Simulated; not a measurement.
CHBCl2: results and run times by method

CHBCl2 has 5 atoms, and is taken here as neutral and with spin multiplicity 1. A run at the CCSD(T)/def2-TZVPP level (160 basis functions) finished in 13 s, on 2 threads of an Intel Xeon Platinum 8581C (Emerald Rapids). Every run below took under a minute.

Neighbour distances: C–Cl 1.68 Å, B–Cl 1.71 Å, C–H 1.12 Å. No bond of normal length joins BCl and CHCl, which come within 2.60 Å. Single points, computed with an electronic-structure code. Settings: def2-TZVPP (160 functions). Each one ran with 2 threads of an Intel Xeon Platinum 8581C (Emerald Rapids).

Method     Energy (hartree)  Correlation energy (hartree)  HOMO–LUMO gap (eV)  Wall time  Notes
PBE-D4     −983.33525        –                             –                   0.80 s
r²SCAN-D4  −983.69164        –                             –                   1.5 s
B3LYP-D4   −983.84120        –                             –                   1.2 s
PBE0-D4    −983.40928        –                             3.69                1.2 s
ωB97M-V    −983.73464        –                             –                   3.0 s
CCSD(T)    −982.67674        −0.68497                      –                   13 s       12 frozen orbitals

With matching settings and hardware, ωB97M-V took about 2.0 times as long as r²SCAN-D4, and CCSD(T) about 8.7 times.

The CCSD(T) run was launched with:
    dft run in.yaml --threads 2 --pin off --events-out ev --progress --plain --max-ram 4352MiB

Each time is the wall time of a single run on a host shared with other jobs, which makes it rough. The program was a development build of December 2026, and later builds may differ in speed. Unless noted, its times include a search for a lower state from other starts. Results belong to these settings; their convergence is not shown here.
